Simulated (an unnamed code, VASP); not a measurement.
# Al16CN16 at 3 levels of theory: results, times and hardware

The system is a supercell of composition Al16CN16. A run at the HSE06 level (33 atoms, 1×1×1 shifted k mesh) finished in 22 s in the unnamed code, on one NVIDIA H100 GPU and 2 threads of an AMD EPYC 7R13 (Zen 3), building on an earlier run.

Cell: 33 atoms, edges of 6.260, 6.260 and 10.035 Å, angles of 90°, 90° and 120°, 10.32 Å³ per atom. Single points with forces, computed with the unnamed code. Settings: a 1×1×1 shifted k mesh; no spin polarisation. Each run used one NVIDIA H100 GPU and 2 threads of an AMD EPYC 7R13 (Zen 3).

| Method | Basis | Gap (eV) | Largest force (eV/Å) | Wall time | Notes |
| --- | --- | --- | --- | --- | --- |
| PBE | PAW (an earlier set), 550 eV | 1.10 | 0.027 | 11 s |  |
| r²SCAN | PAW (an earlier set), 500 eV | 1.35 | 0.412 | 14 s |  |
| HSE06 | PAW (an earlier set), 420 eV | 2.47 | 0.782 | 22 s | started from an earlier run; also populations and analysis of states |

No ratio to PBE is drawn for r²SCAN or HSE06, since the runs differ in settings.

The cell is the same as above. Single points with forces and stress, run with VASP 6.6.1. Settings: plane waves to 520 eV with PAW (Al, C, N); a 1×1×1 shifted k mesh; no spin polarisation.

| Method | Gap (eV) | Pressure (GPa) | Largest force (eV/Å) | Notes |
| --- | --- | --- | --- | --- |
| PBE | 1.10 | 5.9 | 0.152 | symmetry off |
| r²SCAN | 0.88 | 1.4 | 0.758 |  |
| HSE06 | 2.56 | 0.4 | 0.535 | PRECFOCK = Fast; symmetry off; also fields on a grid |

The gap is 1.46 eV wider with HSE06 than with PBE.

Each step of the HSE06 (VASP) run was launched with `mpirun -np 1 vasp_std > vasp.out`.

Each time is the wall time of a single run on a host shared with other jobs, which makes it rough. Other jobs may have used the GPU too. The times of the unnamed code are those of a development build of December 2026. Gaps lie between the cell's highest filled and lowest empty level on the k mesh. The 1×1×1 mesh is coarse, and a denser one would cost more. The results hold for the settings shown, and need not be converged.
